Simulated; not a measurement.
# Timings for WO3: PBE, G₀W₀@PBEsol and more

The system is a crystal of composition WO3. A run at the G₀W₀@PBEsol level (12 atoms, 3×3×4 k mesh) took 8.8 s, on one NVIDIA H100 GPU and 2 threads of an AMD EPYC 7R13 (Zen 3). Every run below took under five minutes.

Cell: 12 atoms, space group P6/mmm, edges of 7.298, 7.298 and 3.899 Å, angles of 90°, 90° and 120°, 14.99 Å³ per atom. Single points, run with an electronic-structure code. Settings: no spin polarisation.

| Method | Basis | k mesh | Gap (eV) | Pressure (GPa) | Largest force (eV/Å) | Wall time | Hardware | Notes |
| --- | --- | --- | --- | --- | --- | --- | --- | --- |
| PBE | PAW, 420 eV | 3×3×4 | 0.61 | 3.3 | 0.079 | 14 s | 1 thread, Intel Xeon at 2.5 GHz (Skylake/Cascade Lake) | also forces and stress |
| r²SCAN | PAW, 500 eV | 6×6×6 | 0.90 | −1.9 | 0.127 | 5.2 s | 1 × NVIDIA H100 + 2 threads, AMD EPYC 7R13 (Zen 3) | also forces, stress and bands on a path |
| HSE06 | PAW, 420 eV | 6×6×4 | 1.66 | −4.6 | 0.267 | 1.9 min | 1 × NVIDIA H100 + 2 threads, AMD EPYC 7R13 (Zen 3) | also forces, stress and bands on a path |
| PBE0 | PAW, 420 eV | 6×6×4 | 2.38 | −4.6 | 0.264 | 1.7 min | 1 × NVIDIA H100 + 2 threads, AMD EPYC 7R13 (Zen 3) | also forces, stress, bands on a path and fields on a grid |
| G₀W₀@PBEsol | PAW, 420 eV | 3×3×4 | 1.21 | – | – | 8.8 s | 1 × NVIDIA H100 + 2 threads, AMD EPYC 7R13 (Zen 3) | 348 empty bands; screening to 90 eV; contour deformation |

No ratio to PBE is drawn for the higher levels, since the runs differ in hardware and settings. The 1.21 eV of G₀W₀@PBEsol is a quasiparticle gap; its starting point has 0.53 eV.

Starting cell: 12 atoms, space group P6/mmm, edges of 7.442, 7.442 and 3.826 Å, angles of 90°, 90° and 120°, 15.29 Å³ per atom. Relaxations of cell and atoms, computed with an electronic-structure code. Further output: fields on a grid. Settings: no spin polarisation.

| Method | Basis | k mesh | Relaxed volume (Å³/atom) | Gap (eV) | Wall time | Hardware |
| --- | --- | --- | --- | --- | --- | --- |
| PBEsol | PAW, 420 eV | 6×6×8 | 14.97 | 0.61 | 54 s | 4 threads, Arm Neoverse V1 |
| r²SCAN | PAW, 500 eV | 6×6×6 | 14.93 | 0.97 | 74 s | 4 threads, Arm Neoverse N1 |

No cost ratio is given, since the runs differ in hardware and settings.

The r²SCAN (relaxation) run was launched with `dft run input.yaml --threads 4 --pin off --max-ram 7372MiB --backend cpu --events-out ev --progress --plain --runs-dir out`.

Times are wall-clock times, each measured once on a host shared with other jobs, which makes it rough. Other jobs may have used the GPU too. The program was a development build of December 2026, and later builds may differ in speed. Gaps are read on the k mesh, which can miss the band edges. The results hold for the settings shown, and need not be converged.
